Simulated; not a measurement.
Timings for Pt2Si2: PBE, RPA@PBE and more

Pt2Si2 has 4 atoms, and is taken here as neutral and with spin multiplicity 5, which need not be its ground state. A run at the RPA@PBE/def2-TZVP level (154 basis functions) took 6.0 s, on 4 threads of an Arm Neoverse V2, building on an earlier run. Every run below took under a minute.

Neighbour distances: Pt–Pt 2.85 Å, Pt–Si 2.26 Å. Single points, computed with an electronic-structure code. Settings: def2-TZVP (154 functions); unrestricted; no search from other starts; core potential; started from an earlier run. Hardware for each run: 4 threads of an Arm Neoverse V2.

Method     Energy (hartree)  Correlation energy (hartree)  Wall time  Notes
LDA        −815.10626        –                             1.6 s
PBE-D4     −817.53449        –                             3.3 s
r²SCAN-D4  −817.76874        –                             10 s
B3LYP-D4   −817.82307        –                             5.5 s
PBE0-D4    −817.44702        –                             4.9 s
ωB97M-V    −817.45363        –                             20 s
RPA@PBE    −816.11954        −1.53361                      6.0 s      10 frozen orbitals

No ratio to PBE-D4 is drawn for the higher levels, because of a start from an earlier run.

The RPA@PBE run was launched with:
    dft run in.yaml --threads 4 --pin off --events-out ev --progress --plain --max-ram 3916MiB

Each time is the wall time of a single run on a host shared with other jobs, which makes it rough. The program was a development build of December 2026, and later builds may differ in speed. Results belong to these settings; their convergence is not shown here.
